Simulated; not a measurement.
CHMgN: results and run times by method

CHMgN (SMILES N#[C][MgH]) has 4 atoms, and is taken here as neutral and with spin multiplicity 1. A run at the CCSD(T)/def2-TZVPP level (108 basis functions) needed 14 s, on 1 thread of an AMD EPYC (Zen 3).

Neighbour distances: Mg–C 2.06 Å, C–N 1.16 Å, Mg–H 1.68 Å. Single points, computed with an electronic-structure code. Each run used 1 thread of an AMD EPYC (Zen 3).

Method   Basis                       Energy (hartree)  Correlation energy (hartree)  HOMO–LUMO gap (eV)  Dipole (D)  Wall time  Notes
PBE0     def2-TZVPD (118 functions)  −293.32933        –                             7.22                3.57        6.0 s      also forces
CCSD(T)  def2-TZVPP (108 functions)  −293.10968        −0.57152                      –                   –           14 s       3 frozen orbitals

No ratio is drawn from the two times, since the runs differ in settings.

Another geometry was used too. Neighbour distances: Mg–C 2.07 Å, C–N 1.15 Å, Mg–H 1.61 Å. Single point, computed with an electronic-structure code. Settings: def2-SVP (51 functions); no search from other starts. r²SCAN-D4 took 2.1 s on 1 thread of an AMD EPYC (Zen 3). Result: energy −293.28500 hartree.

The CCSD(T)/def2-TZVPP run was launched with:
    dft run input.yaml --threads 1 --pin off --max-ram 2610MiB --events-out events.jsonl --progress --plain --runs-dir runs

Each time is the wall time of a single run on a host shared with other jobs, which makes it rough. The times of the program are those of a development build of December 2026. Unless noted, its times include a search for a lower state from other starts. Results belong to these settings; their convergence is not shown here.
